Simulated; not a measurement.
# C7H7OP at 2 levels of theory: results, times and hardware

C7H7OP (SMILES CC(=O)c1ccccp1) has 16 atoms, and is taken here as neutral and with spin multiplicity 3, which need not be its ground state. A run at the PBE0/def2-SVPD level (243 basis functions) finished in 1.8 min, on 2 threads of an Arm Neoverse V2. Every run below took under five minutes.

Neighbour distances: C–P 1.74 to 1.76 Å, C–O 1.22 Å, C–C 1.39 to 1.52 Å, C–H 1.09 to 1.10 Å. Single point, run with an electronic-structure code. Settings: def2-SVPD (243 functions); unrestricted. PBE0 took 1.8 min on 2 threads of an Arm Neoverse V2. Result: energy −686.54549 hartree.

Another geometry was used too. Neighbour distances: C–P 1.73 to 1.75 Å, C–O 1.21 Å, C–C 1.38 to 1.51 Å, C–H 1.08 to 1.09 Å. Single point, computed with an electronic-structure code. Settings: def2-SVP (165 functions); unrestricted; no search from other starts. r²SCAN-D4 took 25 s on 2 threads of an Arm Neoverse V2. Result: energy −686.83871 hartree.

The PBE0/def2-SVPD run was launched with `dft run input.yaml --threads 2 --pin off --max-ram 5220MiB --events-out events.jsonl --progress --plain --runs-dir runs`.

Times are wall-clock times, each measured once on a shared host, where other jobs can slow it. The program was a development build of December 2026, and later builds may differ in speed. Unless noted, its times include a search for a lower state from other starts. Results belong to these settings; their convergence is not shown here.
